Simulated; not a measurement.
CH4BClSi: results and run times by method

CH4BClSi has 8 atoms, and is taken here as neutral and with spin multiplicity 1. A run at the CCSD(T)/def2-TZVPP level (202 basis functions) needed 62 s, on 2 threads of an Arm Neoverse V1. Every run below took under five minutes.

Neighbour distances include: Si–Cl 2.10 Å, B–Si 2.02 Å, B–C 1.42 Å, C–H 1.09 Å. Single points, run with an electronic-structure code. Settings: def2-TZVPP (202 functions). Hardware for each run: 2 threads of an Arm Neoverse V1.

Method     Energy (hartree)  Correlation energy (hartree)  HOMO–LUMO gap (eV)  Wall time  Notes
PBE-D4     −814.63435        –                             –                   2.6 s
r²SCAN-D4  −814.95890        –                             –                   5.5 s
B3LYP-D4   −815.11143        –                             –                   3.4 s
PBE0-D4    −814.70198        –                             4.29                3.9 s
ωB97M-V    −814.97554        –                             –                   10 s
CCSD(T)    −813.95751        −0.66815                      –                   62 s       12 frozen orbitals

With matching settings and hardware, r²SCAN-D4 took about 2.1 times as long as PBE-D4, ωB97M-V about 3.8 times and CCSD(T) about 24 times.

The CCSD(T) run was launched with:
    dft run in.yaml --threads 2 --pin off --events-out ev --progress --plain --max-ram 4352MiB

Each time is the wall time of a single run on a host shared with other jobs, which makes it rough. The times of the program are those of a development build of December 2026. Unless noted, its times include a search for a lower state from other starts. The results hold for the settings shown, and need not be converged.
